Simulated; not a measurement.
# Timings for Al47N47Se: PBE, HSE06 and more

The system is a supercell of composition Al47N47Se with a charge of −1 per cell. A run at the HSE06 level (95 atoms, 1×1×1 shifted k mesh) took 6.0 min, on 8 threads of an Intel Xeon Platinum 8559C (Emerald Rapids), building on an earlier run. Every run below took under ten minutes.

Cell: 95 atoms, edges of 10.842, 10.842 and 10.035 Å, angles of 90°, 90° and 120°, 10.75 Å³ per atom. Single points with forces, computed with an electronic-structure code. Settings: a 1×1×1 shifted k mesh; spin-polarised; total moment held. Each run used 8 threads of an Intel Xeon Platinum 8559C (Emerald Rapids).
- PBE (plane waves to 420 eV with PAW (an earlier set); started from an earlier run): 8.1 s; gap 0.21 eV, largest force 0.026 eV/Å, net moment 1.00 μB
- r²SCAN (plane waves to 500 eV with PAW (an earlier set)): 31 s; gap 0.25 eV, largest force 0.363 eV/Å, net moment 1.00 μB
- HSE06 (plane waves to 420 eV with PAW (an earlier set); started from an earlier run; also populations, field gradients and analysis of states): 6.0 min; gap 0.65 eV, largest force 0.420 eV/Å, net moment 1.00 μB

No ratio to PBE is drawn for r²SCAN or HSE06, since the runs differ in settings. The gap is 0.44 eV wider with HSE06 than with PBE.

The HSE06 run was launched with `dft run input.yaml --threads 8 --pin off --max-ram 18841MiB --backend cpu --events-out ev --progress --plain --runs-dir out`.

Times are wall-clock times, each measured once on a shared host, where other jobs can slow it. The program was a development build of December 2026, and later builds may differ in speed. With spin, its times can include a search for a lower state. Gaps lie between the cell's highest filled and lowest empty level on the k mesh. The results hold for the settings shown, and need not be converged.
